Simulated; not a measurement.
# The cost of calculations on CH2MgO

CH2MgO has 5 atoms, and is taken here as neutral and with spin multiplicity 1. A run at the r²SCAN-D4/def2-SVP level (56 basis functions) took 2.1 s, on 1 thread of an Intel Xeon at 2.5 GHz (Skylake/Cascade Lake).

Neighbour distances: Mg–C 2.19 Å, C–O 1.17 Å, Mg–H 1.90 Å. No bond of normal length joins CHMgO and H, which come within 0.92 Å. Single points, computed with an electronic-structure code. Hardware for each run: 1 thread of an Intel Xeon at 2.5 GHz (Skylake/Cascade Lake).
- r²SCAN-D4 (def2-SVP, 56 functions; no search from other starts): 2.1 s; energy −314.25476 hartree
- HF (STO-3G, 21 functions): 0.25 s; energy −309.31754 hartree

No cost ratio is given, since the runs differ in settings.

The r²SCAN-D4/def2-SVP run was launched with `dft run input.yaml --threads 1 --pin off --max-ram 2610MiB --events-out events.jsonl --progress --plain --runs-dir runs`.

Each time is the wall time of a single run on a shared host, where other jobs can slow it. The program was a development build of December 2026, and later builds may differ in speed. Unless noted, its times include a search for a lower state from other starts. Results belong to these settings; their convergence is not shown here.
